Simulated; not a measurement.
# Timings for TaVH4: PBE and r²SCAN

The system is a crystal of composition TaVH4. A run at the r²SCAN level (6 atoms, 12×12×12 k mesh) finished in 32 s, on 1 thread of an Arm Neoverse V1. Every run below took under a minute.

Cell: 6 atoms, space group R-3m, edges of 5.380 Å, angles of 33.6°, 7.07 Å³ per atom. Single points with forces, stress and fields on a grid, run with an electronic-structure code. Settings: a 12×12×12 k mesh; no spin polarisation. Each run used 1 thread of an Arm Neoverse V1.
- PBE (plane waves to 420 eV with PAW; also populations): 14 s; no gap, pressure −0.3 GPa, largest force 0.061 eV/Å
- r²SCAN (plane waves to 500 eV with PAW): 32 s; no gap, pressure −3.4 GPa, largest force 0.045 eV/Å

No ratio is drawn from the two times, since the runs differ in settings.

The r²SCAN run was launched with `dft run input.yaml --threads 1 --pin off --max-ram 2560MiB --backend cpu --events-out ev --progress --plain --runs-dir out`.

Each time is the wall time of a single run on a shared host, where other jobs can slow it. The program was a development build of December 2026, and later builds may differ in speed. Results belong to these settings; their convergence is not shown here.
